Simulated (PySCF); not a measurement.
CaSiF4: results and run times by method

CaSiF4 has 6 atoms, and is taken here with a charge of +2 and with spin multiplicity 1. A run at the PBE0-D3(BJ)/def2-TZVP level (197 basis functions) finished in 11 s in PySCF, on 1 thread of an Arm Neoverse N1.

Neighbour distances: Ca–F 1.86 Å, Si–F 1.54 Å. No bond of normal length joins CaF and SiF3, which come within 33.50 Å. Single points, run with PySCF 2.14.0 (with in-house routines). Settings: def2-TZVP (197 functions); density fitting. Each run used 1 thread of an Arm Neoverse N1.

Method        Energy (hartree)  HOMO–LUMO gap (eV)  Wall time
LDA           −1360.77755       2.46                12 s
OPBE          −1366.03910       2.87                16 s
BHandHLYP     −1366.14323       7.97                9.7 s
PBE0-D3(BJ)   −1365.59780       5.29                11 s
ωB97X-D3(BJ)  −1366.30078       10.16               14 s

At the same numerical settings on the same kind of machine, PBE0-D3(BJ) took about as long as LDA.

Each time is the wall time of a single run on a shared host, where other jobs can slow it. The results hold for the settings shown, and need not be converged.
